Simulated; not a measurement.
# CBrCl2: results and run times by method

CBrCl2 has 4 atoms, and is taken here with a charge of +1 and with spin multiplicity 1. A run at the CCSD(T)/def2-TZVPP level (163 basis functions) took 53 s, on 2 threads of an Arm Neoverse V2. Every run below took under a minute.

Neighbour distances: Br–Cl 2.13 Å, C–Cl 1.53 Å. No bond of normal length joins CCl and BrCl, which come within 3.08 Å. Single points, run with an electronic-structure code. Settings: def2-TZVPP (163 functions). Hardware for each run: 2 threads of an Arm Neoverse V2.
- PBE-D4: 2.9 s; energy −3531.40768 hartree
- r²SCAN-D4: 8.5 s; energy −3532.09942 hartree
- B3LYP-D4: 2.6 s; energy −3532.26127 hartree
- PBE0-D4: 3.2 s; energy −3531.54966 hartree, HOMO–LUMO gap 2.49 eV
- ωB97M-V: 7.5 s; energy −3532.00049 hartree
- CCSD(T) (20 frozen orbitals): 53 s; energy −3529.69034 hartree, correlation energy −0.85597 hartree

At the same numerical settings on the same kind of machine, r²SCAN-D4 took about 3.0 times as long as PBE-D4, ωB97M-V about 2.6 times and CCSD(T) about 19 times.

The CCSD(T) run was launched with `dft run in.yaml --threads 2 --pin off --events-out ev --progress --plain --max-ram 4352MiB`.

Each time is the wall time of a single run on a shared host, where other jobs can slow it. The times of the program are those of a development build of December 2026. Unless noted, its times include a search for a lower state from other starts. The results hold for the settings shown, and need not be converged.
